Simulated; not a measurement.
How long does r²SCAN take for GeSiH2O?

GeSiH2O (SMILES O[Si+]=[GeH]) has 5 atoms, and is taken here with a charge of +1 and with spin multiplicity 2. A run at the r²SCAN-D4/def2-SVP level (74 basis functions) needed 1.7 s, on 1 thread of an Intel Xeon 6975P-C (Granite Rapids). Every run below took under ten seconds.

Neighbour distances: Ge–Si 2.36 Å, Si–O 1.56 Å, Ge–H 1.62 Å, O–H 0.96 Å. Single points, run with an electronic-structure code. Settings: unrestricted. Hardware for each run: 1 thread of an Intel Xeon 6975P-C (Granite Rapids).

Method     Basis                    Energy (hartree)  Wall time  Notes
r²SCAN-D4  def2-SVP (74 functions)  −2442.12303       1.7 s      no search from other starts
HF         STO-3G (34 functions)    −2412.07145       0.62 s

No cost ratio is given, since the runs differ in settings.

The r²SCAN-D4/def2-SVP run was launched with:
    dft run input.yaml --threads 1 --pin off --max-ram 2610MiB --events-out events.jsonl --progress --plain --runs-dir runs

Each time is the wall time of a single run on a host shared with other jobs, which makes it rough. The program was a development build of December 2026, and later builds may differ in speed. Unless noted, its times include a search for a lower state from other starts. Results belong to these settings; their convergence is not shown here.
